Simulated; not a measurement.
# The cost of calculations on LiMgHSeO2

LiMgHSeO2 has 6 atoms, and is taken here as neutral and with spin multiplicity 1. A run at the r²SCAN-D4/def2-SVP level (92 basis functions) finished in 0.68 s, on 2 threads of an AMD EPYC 9R45 (Zen 5). Every run below took under ten seconds.

Neighbour distances include: Mg–Se 2.40 Å, Se–O 1.83 Å, Mg–O 1.73 Å, Li–Mg 3.20 Å. Single points, computed with an electronic-structure code. Hardware for each run: 2 threads of an AMD EPYC 9R45 (Zen 5).

| Method | Basis | Energy (hartree) | Wall time | Notes |
| --- | --- | --- | --- | --- |
| r²SCAN-D4 | def2-SVP (92 functions) | −2759.65651 | 0.68 s | no search from other starts |
| HF | STO-3G (43 functions) | −2726.30518 | 0.18 s |  |

No ratio is drawn from the two times, since the runs differ in settings.

The r²SCAN-D4/def2-SVP run was launched with `dft run input.yaml --threads 2 --pin off --max-ram 4350MiB --events-out events.jsonl --progress --plain --runs-dir runs`.

Each time is the wall time of a single run on a shared host, where other jobs can slow it. The program was a development build of December 2026, and later builds may differ in speed. Unless noted, its times include a search for a lower state from other starts. The results hold for the settings shown, and need not be converged.
